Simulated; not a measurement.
# Timings for CH5BrSi2: r²SCAN and PBE0

CH5BrSi2 (SMILES [SiH3]C[Si]Br) has 9 atoms, and is taken here as neutral and with spin multiplicity 3, which need not be its ground state. A run at the PBE0/def2-TZVPD level (225 basis functions) finished in 48 s, on 2 threads of an AMD EPYC (Zen 3).

Neighbour distances: Si–Br 2.29 Å, Si–C 1.90 Å, Si–H 1.49 Å, C–H 1.10 to 1.11 Å. Single point, computed with an electronic-structure code. Settings: def2-TZVPD (225 functions); unrestricted. PBE0 took 48 s on 2 threads of an AMD EPYC (Zen 3). Result: energy −3193.64094 hartree.

Another geometry was used too. Neighbour distances: Si–Br 2.31 Å, Si–C 1.90 to 1.91 Å, Si–H 1.46 to 1.47 Å, C–H 1.09 Å. Single point, run with an electronic-structure code. Settings: def2-SVP (107 functions); unrestricted; no search from other starts. r²SCAN-D4 took 11 s on 2 threads of an AMD EPYC (Zen 3). Result: energy −3193.59174 hartree.

The PBE0/def2-TZVPD run was launched with `dft run input.yaml --threads 2 --pin off --max-ram 4350MiB --events-out events.jsonl --progress --plain --runs-dir runs`.

Times are wall-clock times, each measured once on a host shared with other jobs, which makes it rough. The times of the program are those of a development build of December 2026. Unless noted, its times include a search for a lower state from other starts. Results belong to these settings; their convergence is not shown here.
